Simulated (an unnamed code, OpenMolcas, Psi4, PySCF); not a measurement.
# GeN2H4 at 16 levels of theory: results, times and hardware

GeN2H4 has 7 atoms, and is taken here with a charge of +1 and with spin multiplicity 2. A run at the CCSD(T)/def2-SVPD level (110 basis functions) needed 2.4 min in the unnamed code, on 1 thread of an Intel Xeon Platinum 8488C (Sapphire Rapids).

Neighbour distances: Ge–N 1.83 Å, N–H 1.01 Å. Single points, run with the unnamed code. Settings: def2-SVPD (110 functions); unrestricted. Hardware for each run: 1 thread of an Intel Xeon Platinum 8488C (Sapphire Rapids).

| Method | Energy (hartree) | Correlation energy (hartree) | Wall time | Notes |
| --- | --- | --- | --- | --- |
| PBE | −2187.84343 | – | 17 s |  |
| SVWN5 | −2184.22831 | – | 9.9 s |  |
| r²SCAN | −2188.21466 | – | 31 s |  |
| HF | −2185.98301 | – | 16 s |  |
| HSE06 | −2187.88588 | – | 32 s |  |
| PBE0 | −2187.89021 | – | 35 s |  |
| ωB97M-V | −2188.11609 | – | 2.9 min |  |
| B2PLYP | −2187.79706 | – | 52 s | 11 frozen orbitals |
| MP2 | −2186.54734 | −0.56433 | 17 s | 11 frozen orbitals |
| RPA@PBE | −2186.81979 | −0.89773 | 34 s | 11 frozen orbitals |
| CCSD(T) | −2186.58082 | −0.59781 | 2.4 min | 11 frozen orbitals |

No ratio to PBE is drawn for the higher levels, because of different settings or searches for a lower state. MP2 gives 94 % of the correlation energy of CCSD(T).

The geometry is the same as above. Single points, computed with Psi4 1.11. Settings: def2-SVPD (110 functions); unrestricted.

| Method | Energy (hartree) | Correlation energy (hartree) | Hardware | Notes |
| --- | --- | --- | --- | --- |
| BLYP | −2188.31761 | – | 1 thread, Intel Xeon 6975P-C (Granite Rapids) | also forces |
| TPSS | −2188.27936 | – | 1 thread, Intel Xeon 6975P-C (Granite Rapids) | also forces |
| HF | −2185.98029 | – | 1 thread, Intel Xeon Platinum 8488C (Sapphire Rapids) |  |
| PBE0 | −2187.88880 | – | 1 thread, AMD EPYC 9R45 (Zen 5) | also forces |
| DSD-PBEP86 | −2187.22852 | – | 1 thread, Intel Xeon 6975P-C (Granite Rapids) | 11 frozen orbitals; density fitting for correlation |
| MP2 | −2186.51999 | −0.53970 | 1 thread, Intel Xeon Platinum 8488C (Sapphire Rapids) | 11 frozen orbitals |
| MP3 | −2186.53253 | −0.55224 | 1 thread, Intel Xeon 6975P-C (Granite Rapids) | 11 frozen orbitals |

⟨S²⟩ of the unrestricted determinant reaches 1.01, against 0.75 for a pure spin state.

The geometry is the same as above. Single points, computed with OpenMolcas 26.06. Settings: def2-SVPD (110 functions); unrestricted. Hardware for each run: 1 thread of an Intel Xeon 6975P-C (Granite Rapids).

| Method | Energy (hartree) |
| --- | --- |
| PBE | −2187.84343 |
| r²SCAN | −2188.21454 |
| HF | −2185.98301 |
| PBE0 | −2187.89021 |

The geometry is the same as above. Single points, run with PySCF 2.14.0. Settings: def2-SVPD (110 functions); unrestricted. Each run used 1 thread of an Intel Xeon Platinum 8259CL (Cascade Lake).

| Method | Energy (hartree) | Notes |
| --- | --- | --- |
| ωB97X | −2188.28282 |  |
| B2PLYP | −2187.79861 | 11 frozen orbitals |

The CCSD(T) run was launched with `dft run run.yaml --threads 1 --pin off --max-ram 3480MiB --events-out events.jsonl --progress --plain --runs-dir runs`.

Times are wall-clock times, each measured once on a host shared with other jobs, which makes it rough. The unnamed code was a development build of December 2026, and later builds may differ in speed. Unless noted, its times include a search for a lower state from other starts. The results hold for the settings shown, and need not be converged.
